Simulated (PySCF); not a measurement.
# How long does B3LYP take for C2H8AlNO?

C2H8AlNO (SMILES C[NH][AlH][O]C) has 13 atoms, and is taken here as neutral and with spin multiplicity 1. An NMR calculation at the B3LYP/pcSseg-2 level (299 basis functions) needed 28 s in PySCF, on 1 thread of an Arm Neoverse V2. Every run below took under a minute.

Neighbour distances include: Al–O 1.67 Å, Al–N 1.77 Å, C–O 1.37 Å, C–N 1.44 Å. NMR calculations, run with PySCF 2.14.0 (with in-house routines). Settings: pcSseg-2 (299 functions); density fitting.
- BP86: 38 s on 1 thread of an Arm Neoverse V2; mean C shielding 135.3 ppm, mean H shielding 28.00 ppm, HOMO–LUMO gap 4.72 eV
- PBE: 38 s on 1 thread of an Arm Neoverse V2; mean C shielding 135.7 ppm, mean H shielding 27.92 ppm, HOMO–LUMO gap 4.62 eV
- B3LYP: 28 s on 1 thread of an Arm Neoverse V2; mean C shielding 136.4 ppm, mean H shielding 28.26 ppm, HOMO–LUMO gap 6.20 eV
- PBE0: 33 s on 1 thread of an Arm Neoverse V1; mean C shielding 141.8 ppm, mean H shielding 28.17 ppm, HOMO–LUMO gap 6.63 eV

No ratio to PBE is drawn for B3LYP or PBE0, because of different hardware or possibly different loads on the hosts.

Times are wall-clock times, each measured once on a host shared with other jobs, which makes it rough. The results hold for the settings shown, and need not be converged.
